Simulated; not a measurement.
# The cost of calculations on C2H6Cl2Ge

C2H6Cl2Ge (SMILES [CH3][Ge]([CH3])([Cl])[Cl]) has 11 atoms, and is taken here as neutral and with spin multiplicity 1. A run at the CCSD(T)/def2-TZVPP level (278 basis functions) needed 7.2 min, on 4 threads of an Arm Neoverse V1. Every run below took under ten minutes.

Neighbour distances: Ge–Cl 2.16 Å, Ge–C 1.93 Å, C–H 1.09 Å. Single points, run with an electronic-structure code. Each run used 4 threads of an Arm Neoverse V1.

| Method | Basis | Energy (hartree) | Correlation energy (hartree) | HOMO–LUMO gap (eV) | Dipole (D) | Wall time | Notes |
| --- | --- | --- | --- | --- | --- | --- | --- |
| BLYP-D4 | def2-TZVPP (278 functions) | −3077.41889 | – | 6.08 | – | 2.9 s |  |
| revPBE-D4 | def2-TZVPP (278 functions) | −3077.07374 | – | 6.22 | – | 2.9 s |  |
| B97M-V | def2-TZVPP (278 functions) | −3076.78371 | – | 7.00 | – | 13 s |  |
| r²SCAN-D4 | def2-TZVPP (278 functions) | −3077.29003 | – | 6.81 | 3.13 | 7.0 s | also forces |
| BHLYP-D4 | def2-TZVPP (278 functions) | −3077.34712 | – | 10.74 | – | 6.0 s |  |
| HSE06-D4 | def2-TZVPP (278 functions) | −3076.73086 | – | 7.74 | – | 6.0 s |  |
| PBE0-D4 | def2-TZVPP (278 functions) | −3076.75132 | – | 8.51 | – | 6.0 s |  |
| B2PLYP | def2-TZVPP (278 functions) | −3076.69953 | – | – | – | 9.5 s | 21 frozen orbitals |
| MP2 | def2-QZVPP (523 functions) | −3075.15776 | −1.31157 | – | – | 38 s | 21 frozen orbitals |
| RPA@PBE | def2-TZVPP (278 functions) | −3075.31451 | −1.60808 | – | – | 7.5 s | 21 frozen orbitals |
| CCSD(T) | def2-TZVPP (278 functions) | −3074.85852 | −1.08302 | – | – | 7.2 min | 21 frozen orbitals |

On like hardware and at like settings, B2PLYP/def2-TZVPP took about 3.3 times as long as BLYP-D4/def2-TZVPP, RPA@PBE/def2-TZVPP about 2.6 times and CCSD(T)/def2-TZVPP about 150 times. No ratio to BLYP-D4/def2-TZVPP is drawn for r²SCAN-D4/def2-TZVPP or MP2/def2-QZVPP, since the runs differ in settings.

The CCSD(T)/def2-TZVPP run was launched with `dft run in.yaml --threads 4 --pin off --events-out ev --progress --plain --max-ram 11315MiB`.

Each time is the wall time of a single run on a host shared with other jobs, which makes it rough. The times of the program are those of a development build of December 2026. Unless noted, its times include a search for a lower state from other starts. Results belong to these settings; their convergence is not shown here.
